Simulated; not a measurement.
C3H11ClSi at 12 levels of theory: results, times and hardware

C3H11ClSi has 16 atoms, and is taken here as neutral and with spin multiplicity 1. A run at the CCSD(T)/def2-TZVPP level (331 basis functions) took 3.0 min, on 8 threads of an Intel Xeon at 2.7 GHz. Every run below took under five minutes.

Neighbour distances: Si–C 1.87 Å, Cl–H 1.29 Å, Si–H 1.51 Å, C–H 1.09 Å. No bond of normal length joins C3H10Si and HCl, which come within 1.78 Å. The geometry need not be a minimum. Single points, computed with an electronic-structure code. Hardware for each run: 8 threads of an Intel Xeon at 2.7 GHz.

Method     Basis                       Energy (hartree)  Correlation energy (hartree)  HOMO–LUMO gap (eV)  Wall time  Notes
BLYP-D4    def2-TZVPP (331 functions)  −870.66956        –                             –                   2.5 s
PBE-D4     def2-TZVPP (331 functions)  −870.22645        –                             –                   2.8 s
B97M-V     def2-TZVPP (331 functions)  −870.55293        –                             –                   7.0 s
r²SCAN-D4  def2-TZVPP (331 functions)  −870.60662        –                             –                   4.1 s
HF         STO-3G (44 functions)       −858.83204        –                             –                   0.25 s
B3LYP-D4   def2-TZVPP (331 functions)  −870.80885        –                             –                   3.8 s
PBE0-D4    def2-TZVPP (331 functions)  −870.32119        –                             9.48                4.3 s
ωB97M-V    def2-TZVPP (331 functions)  −870.60552        –                             –                   6.5 s
B2PLYP     def2-TZVPP (331 functions)  −870.36436        –                             –                   7.0 s      13 frozen orbitals
MP2        def2-QZVPP (641 functions)  −869.51554        −0.94320                      –                   28 s       13 frozen orbitals
RPA@PBE    def2-TZVPP (331 functions)  −870.02185        −1.53151                      –                   6.5 s      13 frozen orbitals
CCSD(T)    def2-TZVPP (331 functions)  −869.53681        −0.99231                      –                   3.0 min    13 frozen orbitals

With matching settings and hardware, B2PLYP/def2-TZVPP took about 2.5 times as long as PBE-D4/def2-TZVPP, RPA@PBE/def2-TZVPP about 2.3 times and CCSD(T)/def2-TZVPP about 65 times. No ratio to PBE-D4/def2-TZVPP is drawn for MP2/def2-QZVPP, since the runs differ in settings.

The CCSD(T)/def2-TZVPP run was launched with:
    dft run in.yaml --threads 8 --pin off --events-out ev --progress --plain --max-ram 19148MiB

Times are wall-clock times, each measured once on a shared host, where other jobs can slow it. The program was a development build of December 2026, and later builds may differ in speed. Unless noted, its times include a search for a lower state from other starts. The results hold for the settings shown, and need not be converged.
